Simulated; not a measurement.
# How long does CCSD(T) take for CH2BFS?

CH2BFS has 6 atoms, and is taken here with a charge of +1 and with spin multiplicity 2. A run at the CCSD(T)/def2-TZVPP level (163 basis functions) finished in 1.9 min, on 2 threads of an Arm Neoverse V1. Every run below took under five minutes.

Neighbour distances include: C–S 1.90 Å, B–S 1.74 Å, B–F 1.31 Å, B–C 1.52 Å. Single points, computed with an electronic-structure code. Settings: unrestricted. Hardware for each run: 2 threads of an Arm Neoverse V1.

| Method | Basis | Energy (hartree) | Correlation energy (hartree) | Wall time | Notes |
| --- | --- | --- | --- | --- | --- |
| PBE-D4 | def2-TZVPP (163 functions) | −561.60598 | – | 5.5 s |  |
| r²SCAN-D4 | def2-TZVPP (163 functions) | −561.85136 | – | 11 s |  |
| B3LYP-D4 | def2-TZVPP (163 functions) | −561.98175 | – | 6.0 s |  |
| PBE0-D4 | def2-TZVPP (163 functions) | −561.64259 | – | 6.0 s |  |
| ωB97M-V | def2-TZVPP (163 functions) | −561.88123 | – | 30 s |  |
| B2PLYP | def2-TZVPP (163 functions) | −561.71569 | – | 7.0 s | 8 frozen orbitals |
| MP2 | def2-QZVPP (301 functions) | −561.18664 | −0.68477 | 43 s | 8 frozen orbitals |
| CCSD(T) | def2-TZVPP (163 functions) | −561.17516 | −0.69167 | 1.9 min | 8 frozen orbitals |

No ratio to PBE-D4/def2-TZVPP is drawn for the higher levels, because of different settings or searches for a lower state.

The CCSD(T)/def2-TZVPP run was launched with `dft run in.yaml --threads 2 --pin off --events-out ev --progress --plain --max-ram 4352MiB`.

Each time is the wall time of a single run on a host shared with other jobs, which makes it rough. The program was a development build of December 2026, and later builds may differ in speed. Unless noted, its times include a search for a lower state from other starts. Results belong to these settings; their convergence is not shown here.
